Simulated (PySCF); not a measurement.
C7H13N2: results and run times by method

C7H13N2 (SMILES C=CC(C)=N[N-]C(C)C) has 22 atoms, and is taken here with a charge of −1 and with spin multiplicity 1. A run at the PBE0-D3(BJ)/ma-def2-SVP level (227 basis functions) needed 33 s in PySCF, on 1 thread of an Arm Neoverse N1. Every run below took under a minute.

Neighbour distances: N–N 1.29 Å, C–N 1.34 to 1.46 Å, C–C 1.37 to 1.53 Å, C–H 1.09 to 1.11 Å. Single points, run with PySCF 2.14.0 (with in-house routines). Settings: density fitting. Hardware for each run: 1 thread of an Arm Neoverse N1.

Method       Basis                        Energy (hartree)  HOMO–LUMO gap (eV)  Wall time
BHandHLYP    6-31+G* (188 functions)      −383.78957        4.40                23 s
PBE0-D3(BJ)  ma-def2-SVP (227 functions)  −383.33314        3.38                33 s

No cost ratio is given, since the runs differ in settings.

Each time is the wall time of a single run on a host shared with other jobs, which makes it rough. Results belong to these settings; their convergence is not shown here.
